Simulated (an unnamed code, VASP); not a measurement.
In4Ga4As4P4: results and run times by method

The system is an interface cell of composition In4Ga4As4P4. A run at the HSE06 level (16 atoms, 4×4×1 k mesh) took 12 s in the unnamed code, on one NVIDIA GB200 GPU and 8 threads of an Arm Neoverse V2.

Cell: 16 atoms, edges of 4.156, 4.156 and 22.641 Å, angles of 90°. Single points with forces, populations and analysis of states, run with the unnamed code. Settings: a 4×4×1 k mesh; no spin polarisation. Each one ran with one NVIDIA GB200 GPU and 8 threads of an Arm Neoverse V2.

Method  Basis        Gap (eV)  Largest force (eV/Å)  Wall time
r²SCAN  PAW, 500 eV  0.75      0.046                 2.2 s
HSE06   PAW, 420 eV  1.10      0.024                 12 s

No cost ratio is given, since the runs differ in settings.

The cell is the same as above. Single points with forces and stress, computed with VASP 6.6.1. Settings: no spin polarisation.

Method  Basis                            k mesh  Gap (eV)  Largest force (eV/Å)  Hardware                                                 Notes
PBEsol  PAW (As, Ga_d, In_d, P), 400 eV  6×6×1   0.24      0.017                 1 MPI rank, Intel Xeon
r²SCAN  PAW (As, Ga_d, In_d, P), 440 eV  4×4×1   0.74      0.038                 1 MPI rank, Intel Xeon Platinum 8481C (Sapphire Rapids)  also fields on a grid

The HSE06 run was launched with:
    dft run in.yaml --threads 8 --pin off --max-ram 118750MiB --runs-dir r --events-out ev --progress --plain --backend cuda --devices 0, --max-vram 170GiB

Each time is the wall time of a single run on a host shared with other jobs, which makes it rough. Other jobs may have used the GPU too. The unnamed code was a development build of December 2026, and later builds may differ in speed. Gaps lie between the cell's highest filled and lowest empty level on the k mesh. The results hold for the settings shown, and need not be converged.
